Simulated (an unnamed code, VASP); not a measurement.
# MoS2 at 4 levels of theory: results, times and hardware

The system is a crystal of composition MoS2. A relaxation of cell and atoms at the HSE06 level (3 atoms, 6×6×6 k mesh) finished in 3.6 min in the unnamed code, on one NVIDIA H100 GPU and 2 threads of an AMD EPYC 7R13 (Zen 3).

Starting cell: 3 atoms, space group R-3m, edges of 6.383 Å, angles of 28.8°, 17.75 Å³ per atom. Relaxations of cell and atoms, computed with the unnamed code. Settings: a 6×6×6 k mesh; no spin polarisation.

| Method | Basis | Relaxed volume (Å³/atom) | Gap (eV) | Wall time | Hardware | Notes |
| --- | --- | --- | --- | --- | --- | --- |
| PBE | PAW, 420 eV | 19.71 | none | 30 s | 1 thread, Intel Xeon at 2.5 GHz (Skylake/Cascade Lake) |  |
| r²SCAN | PAW, 500 eV | 18.73 | none | 20 s | 1 thread, Intel Xeon Platinum 8259CL (Cascade Lake) |  |
| HSE06 | PAW, 420 eV | 19.54 | none | 3.6 min | 1 × NVIDIA H100 + 2 threads, AMD EPYC 7R13 (Zen 3) | also fields on a grid |
| PBE0 | PAW, 420 eV | 19.61 | none | 3.6 min | 1 × NVIDIA H100 + 2 threads, AMD EPYC 7R13 (Zen 3) | also fields on a grid |

No ratio to PBE is drawn for r²SCAN, HSE06 or PBE0, since the runs differ in hardware and settings. The cell relaxes to 19.54 Å³ per atom with HSE06, against 19.71 with PBE.

Another cell: 3 atoms, space group R-3m, edges of 6.351 Å, angles of 29.1°, 17.89 Å³ per atom. Single points with forces and stress, run with VASP 6.6.1. Settings: plane waves to 520 eV with PAW (Mo_sv, S); no spin polarisation.

| Method | k mesh | Gap (eV) | Pressure (GPa) | Largest force (eV/Å) | Hardware |
| --- | --- | --- | --- | --- | --- |
| PBE | 6×6×6 | none | 2.1 | 0.099 | 1 MPI rank, Intel Xeon Platinum 8488C (Sapphire Rapids) |
| r²SCAN | 6×6×6 | none | 1.2 | 0.144 | 1 MPI rank, Intel Xeon Platinum 8488C (Sapphire Rapids) |
| HSE06 | 4×4×4 | none | −1.4 | 0.765 | 1 MPI rank, Intel Xeon 6975P-C (Granite Rapids) |

Each step of the HSE06 (VASP) run was launched with `mpirun -np 1 vasp_std > vasp.out`.

Each time is the wall time of a single run on a shared host, where other jobs can slow it. Other jobs may have used the GPU too. The unnamed code was a development build of December 2026, and later builds may differ in speed. The 4×4×4 mesh is coarse, and a denser one would cost more. Results belong to these settings; their convergence is not shown here.
